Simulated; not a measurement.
# CH6AsBO: results and run times by method

CH6AsBO (SMILES B[AsH]CO) has 10 atoms, and is taken here as neutral and with spin multiplicity 3, which need not be its ground state. A run at the B3LYP/6-31G* level (92 basis functions) took 22 s, on 1 thread of an Arm Neoverse V2.

Neighbour distances include: C–As 1.96 Å, B–As 1.98 Å, C–O 1.41 Å, As–H 1.51 Å. Single points, run with an electronic-structure code. Settings: unrestricted. Each run used 1 thread of an Arm Neoverse V2.
- HF (STO-3G, 39 functions): 0.75 s; energy −2348.21353 hartree
- B3LYP (6-31G*, 92 functions): 22 s; energy −2377.23991 hartree

No cost ratio is given, since the runs differ in settings.

The B3LYP/6-31G* run was launched with `dft run run.yaml --threads 1 --pin off --max-ram 2610MiB --events-out events.jsonl --progress --plain --runs-dir runs`.

Times are wall-clock times, each measured once on a host shared with other jobs, which makes it rough. The times of the program are those of a development build of December 2026. Unless noted, its times include a search for a lower state from other starts. The results hold for the settings shown, and need not be converged.
